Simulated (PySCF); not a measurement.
# What B97-D and PBE0 cost for C7H10

C7H10 (SMILES C=CCC1CC1=C) has 17 atoms, and is taken here as neutral and with spin multiplicity 1. An NMR calculation at the PBE0/pcSseg-1 level (169 basis functions) took 15 s in PySCF, on 1 thread of an Intel Xeon 6975P-C (Granite Rapids). Every run below took under a minute.

Neighbour distances: C–C 1.31 to 1.52 Å, C–H 1.08 to 1.09 Å. NMR calculations, computed with PySCF 2.14.0 (with in-house routines). Settings: density fitting.

| Method | Basis | Mean C shielding (ppm) | Mean H shielding (ppm) | HOMO–LUMO gap (eV) | Wall time | Hardware | Notes |
| --- | --- | --- | --- | --- | --- | --- | --- |
| B97-D | STO-3G (45 functions) | 163.7 | 29.85 | 6.40 | 8.3 s | 1 thread, AMD EPYC 7B13 (Zen 3) |  |
| PBE0 | pcSseg-1 (169 functions) | 101.5 | 28.13 | 7.43 | 15 s | 1 thread, Intel Xeon 6975P-C (Granite Rapids) | also field gradients |
| WP04 | pcSseg-1 (169 functions) | 90.5 | 28.60 | 6.41 | 19 s | 1 thread, AMD EPYC 7B13 (Zen 3) | also field gradients |

No ratio to B97-D/STO-3G is drawn for PBE0/pcSseg-1 or WP04/pcSseg-1, since the runs differ in hardware or settings.

Each time is the wall time of a single run on a shared host, where other jobs can slow it. The results hold for the settings shown, and need not be converged.
